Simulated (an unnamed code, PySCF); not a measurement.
# C5H7NSi at 4 levels of theory: results, times and hardware

C5H7NSi (SMILES C#CC[SiH](C)C#N) has 14 atoms, and is taken here as neutral and with spin multiplicity 1. A run at the CCSD(T)/def2-SVP level (137 basis functions) took 28 s in the unnamed code, on 2 threads of an Arm Neoverse V2.

Neighbour distances include: Si–C 1.87 to 1.90 Å, C–N 1.16 Å, C–C 1.21 to 1.46 Å, Si–H 1.49 Å. Single points, run with the unnamed code. Each run used 2 threads of an Arm Neoverse V2.
- MP2 (def2-TZVPP, 326 functions; 11 frozen orbitals): 12 s; energy −537.96564 hartree, correlation energy −1.10199 hartree
- CCSD(T) (def2-SVP, 137 functions; 11 frozen orbitals): 28 s; energy −537.47507 hartree, correlation energy −0.99749 hartree

No ratio is drawn from the two times, since the runs differ in settings.

Another geometry was used too. Neighbour distances include: Si–C 1.87 to 1.92 Å, C–N 1.15 Å, C–C 1.20 to 1.44 Å, Si–H 1.47 Å. NMR calculation with field gradients and fields on a grid, run with PySCF 2.14.0 (with in-house routines). Settings: pcSseg-1 (161 functions); density fitting; PBE0. Result: mean C shielding 130.1 ppm, mean H shielding 30.02 ppm, HOMO–LUMO gap 7.51 eV.

Neighbour distances include: Si–C 1.87 to 1.92 Å, C–N 1.15 Å, C–C 1.20 to 1.44 Å, Si–H 1.47 Å. Single point, run with the unnamed code. Settings: def2-SVP (137 functions); no search from other starts. r²SCAN-D4 took 2.7 s on 2 threads of an Arm Neoverse V2. Result: energy −538.46974 hartree, HOMO–LUMO gap 5.80 eV.

The CCSD(T)/def2-SVP run was launched with `dft run input.yaml --threads 2 --pin off --max-ram 5220MiB --events-out events.jsonl --progress --plain --runs-dir runs`.

Times are wall-clock times, each measured once on a shared host, where other jobs can slow it. The unnamed code was a development build of December 2026, and later builds may differ in speed. Unless noted, its times include a search for a lower state from other starts. Results belong to these settings; their convergence is not shown here.
